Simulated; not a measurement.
How long does r²SCAN take for Co4Si8H?

The system is a supercell of composition Co4Si8H. A run at the r²SCAN level (13 atoms, 3×3×3 k mesh) needed 6.0 s, on 4 threads of an Intel Xeon 6975P-C (Granite Rapids). Every run below took under a minute.

Cell: 13 atoms, edges of 5.360 Å, angles of 90°, 11.85 Å³ per atom. Single points with forces, computed with an electronic-structure code. Settings: no spin polarisation. Hardware for each run: 4 threads of an Intel Xeon 6975P-C (Granite Rapids).

Method  Basis                         k mesh  Gap (eV)  Largest force (eV/Å)  Wall time
PBE     PAW (an earlier set), 420 eV  6×6×6   none      0.078                 16 s
r²SCAN  PAW (an earlier set), 500 eV  3×3×3   none      0.338                 6.0 s

No ratio is drawn from the two times, since the runs differ in settings.

The r²SCAN run was launched with:
    dft run input.yaml --threads 4 --pin off --max-ram 9420MiB --backend cpu --events-out ev --progress --plain --runs-dir out

Each time is the wall time of a single run on a host shared with other jobs, which makes it rough. The program was a development build of December 2026, and later builds may differ in speed. The results hold for the settings shown, and need not be converged.
